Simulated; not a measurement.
# Timings for CH5AlN: PBE, CCSD(T) and more

CH5AlN has 8 atoms, and is taken here as neutral and with spin multiplicity 2. A run at the CCSD(T)/def2-TZVPP level (174 basis functions) finished in 2.0 min, on 2 threads of an Arm Neoverse V1. Every run below took under five minutes.

Neighbour distances include: Al–N 2.24 Å, C–N 1.41 Å, Al–H 1.66 Å, N–H 1.01 Å. Single points, computed with an electronic-structure code. Settings: def2-TZVPP (174 functions); unrestricted. Each one ran with 2 threads of an Arm Neoverse V1.

| Method | Energy (hartree) | Correlation energy (hartree) | Wall time | Notes |
| --- | --- | --- | --- | --- |
| PBE-D4 | −337.98268 | – | 6.0 s |  |
| r²SCAN-D4 | −338.15335 | – | 13 s |  |
| B3LYP-D4 | −338.27716 | – | 6.0 s |  |
| PBE0-D4 | −338.01230 | – | 7.0 s |  |
| ωB97M-V | −338.16830 | – | 18 s |  |
| CCSD(T) | −337.60152 | −0.49467 | 2.0 min | 7 frozen orbitals |

No ratio to PBE-D4 is drawn for the higher levels, because of different settings or searches for a lower state. ⟨S²⟩ of the unrestricted determinant reaches 1.16, against 0.75 for a pure spin state. The T1 diagnostic reaches 0.056, so coupled cluster is less dependable here than usual.

The CCSD(T) run was launched with `dft run in.yaml --threads 2 --pin off --events-out ev --progress --plain --max-ram 4352MiB`.

Times are wall-clock times, each measured once on a host shared with other jobs, which makes it rough. The times of the program are those of a development build of December 2026. Unless noted, its times include a search for a lower state from other starts. Results belong to these settings; their convergence is not shown here.
